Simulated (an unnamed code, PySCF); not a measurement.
Timings for C3H7BO2: PBE and more

C3H7BO2 (SMILES C=CCB(O)O) has 13 atoms, and is taken here as neutral and with spin multiplicity 1.

Neighbour distances include: B–O 1.36 to 1.37 Å, C–C 1.34 to 1.50 Å, B–C 1.58 Å, O–H 0.96 Å. NMR calculations, run with PySCF 2.14.0 (with in-house routines). Settings: pcSseg-1 (137 functions); density fitting. Each one ran with 1 thread of an Arm Neoverse V2.

Method  Mean C shielding (ppm)  Mean H shielding (ppm)  HOMO–LUMO gap (eV)  Wall time
KT2     92.8                    27.68                   5.34                14 s
PBE     83.8                    27.59                   5.31                13 s
B3LYP   82.0                    27.83                   6.85                9.2 s
PBE0    87.4                    27.64                   7.46                9.4 s
WP04    76.6                    28.10                   6.46                9.5 s

With matching settings and hardware, PBE0 took about 0.71 times as long as PBE. A ratio under one can come from fewer iterations or a quieter host.

Another geometry was used too. Neighbour distances include: B–O 1.37 Å, C–C 1.35 to 1.50 Å, B–C 1.60 Å, O–H 0.98 Å. Single points, computed with the unnamed code. Hardware for each run: 2 threads of an Intel Xeon at 2.7 GHz.

Method   Basis                       Energy (hartree)  Correlation energy (hartree)  Notes
MP2      def2-TZVPP (284 functions)  −293.38641        −1.07599                      6 frozen orbitals
CCSD(T)  def2-SVP (119 functions)    −292.91239        −0.94178                      6 frozen orbitals

Another geometry was used too. Neighbour distances include: B–O 1.35 to 1.36 Å, C–C 1.32 to 1.49 Å, B–C 1.61 Å, O–H 0.96 Å. Single point, computed with the unnamed code. Settings: def2-SVP (119 functions); no search from other starts. r²SCAN-D4 result: energy −293.54111 hartree.

The CCSD(T)/def2-SVP run was launched with:
    dft run input.yaml --threads 2 --pin off --max-ram 4350MiB --events-out events.jsonl --progress --plain --runs-dir runs

Times are wall-clock times, each measured once on a host shared with other jobs, which makes it rough. The unnamed code was a development build of December 2026. The results hold for the settings shown, and need not be converged.
